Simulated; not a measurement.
# How long does RPA@PBE take for Mg4N2?

Mg4N2 has 6 atoms, and is taken here with a charge of +1 and with spin multiplicity 2. A run at the RPA@PBE/def2-TZVP level (190 basis functions) finished in 8.5 s, on 4 threads of an Arm Neoverse V2, building on an earlier run.

Neighbour distances: Mg–Mg 2.90 to 3.08 Å, Mg–N 2.18 to 2.33 Å, N–N 1.23 Å. Single points, run with an electronic-structure code. Settings: unrestricted; no search from other starts. Each run used 4 threads of an Arm Neoverse V2.

| Method | Basis | Energy (hartree) | Correlation energy (hartree) | Wall time | Notes |
| --- | --- | --- | --- | --- | --- |
| PBE-D4 | def2-TZVP (190 functions) | −909.02664 | – | 4.2 s | started from an earlier run; also forces |
| r²SCAN-D4 | def2-TZVP (190 functions) | −909.45323 | – | 22 s | started from an earlier run |
| HF | 6-31G (70 functions) | −907.01960 | – | 0.70 s |  |
| PBE0-D4 | def2-TZVP (190 functions) | −909.07908 | – | 15 s | started from an earlier run |
| r²SCANh-D4 | def2-TZVP (190 functions) | −909.43321 | – | 28 s | started from an earlier run |
| ωB97M-V | def2-TZVP (190 functions) | −909.54165 | – | 51 s | started from an earlier run |
| MP2 | def2-TZVP (190 functions) | −908.27264 | −1.10090 | 6.5 s | 6 frozen orbitals; started from an earlier run |
| RPA@PBE | def2-TZVP (190 functions) | −908.87888 | −1.78209 | 8.5 s | 6 frozen orbitals; started from an earlier run |

No ratio to PBE-D4/def2-TZVP is drawn for the higher levels, since the runs differ in settings. ⟨S²⟩ of the unrestricted determinant reaches 2.11, against 0.75 for a pure spin state.

The RPA@PBE/def2-TZVP run was launched with `dft run in.yaml --threads 4 --pin off --events-out ev --progress --plain --max-ram 4787MiB`.

Each time is the wall time of a single run on a shared host, where other jobs can slow it. The program was a development build of December 2026, and later builds may differ in speed. Results belong to these settings; their convergence is not shown here.
